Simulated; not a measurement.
# Timings for GeSi2H2S: HF and r²SCAN

GeSi2H2S (SMILES [Si]1=[SiH][S][GeH]=1) has 6 atoms, and is taken here as neutral and with spin multiplicity 1. A run at the r²SCAN-D4/def2-SVP level (96 basis functions) needed 7.5 s, on 1 thread of an Intel Xeon at 2.5 GHz (Skylake/Cascade Lake).

Neighbour distances include: Ge–S 2.35 Å, Ge–Si 2.63 Å, Si–S 2.14 Å, Si–Si 2.23 Å. Single points, computed with an electronic-structure code. Each run used 1 thread of an Intel Xeon at 2.5 GHz (Skylake/Cascade Lake).
- r²SCAN-D4 (def2-SVP, 96 functions; no search from other starts): 7.5 s; energy −3054.69837 hartree
- HF (STO-3G, 47 functions): 2.3 s; energy −3017.15829 hartree

No cost ratio is given, since the runs differ in settings. A busy host probably lengthened the run of HF/STO-3G.

The r²SCAN-D4/def2-SVP run was launched with `dft run input.yaml --threads 1 --pin off --max-ram 2610MiB --events-out events.jsonl --progress --plain --runs-dir runs`.

Each time is the wall time of a single run on a host shared with other jobs, which makes it rough. The times of the program are those of a development build of December 2026. Unless noted, its times include a search for a lower state from other starts. The results hold for the settings shown, and need not be converged.
